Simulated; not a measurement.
# Timings for YbAu2Si2: PBE, r²SCAN and more

The system is a crystal of composition YbAu2Si2. A relaxation of cell and atoms at the r²SCAN level (5 atoms, 6×6×6 k mesh) took 18 s, on 8 threads of an Arm Neoverse V1.

Starting cell: 5 atoms, space group I4/mmm, edges of 6.169 Å, angles of 140.7°, 140.7° and 56.7°, 18.66 Å³ per atom. Relaxations of cell and atoms, run with an electronic-structure code. Settings: a 6×6×6 k mesh; no spin polarisation. Each one ran with 8 threads of an Arm Neoverse V1.

| Method | Basis | Relaxed volume (Å³/atom) | Gap (eV) | Wall time |
| --- | --- | --- | --- | --- |
| PBE | PAW, 420 eV | 18.93 | none | 7.7 s |
| PBEsol | PAW, 420 eV | 18.08 | none | 9.8 s |
| r²SCAN | PAW, 500 eV | 18.46 | none | 18 s |

No ratio to PBE is drawn for r²SCAN, since the runs differ in settings.

The r²SCAN run was launched with `dft run input.yaml --threads 8 --pin off --max-ram 14336MiB --backend cpu --events-out ev --progress --plain --runs-dir out`.

Times are wall-clock times, each measured once on a host shared with other jobs, which makes it rough. The times of the program are those of a development build of December 2026. Results belong to these settings; their convergence is not shown here.
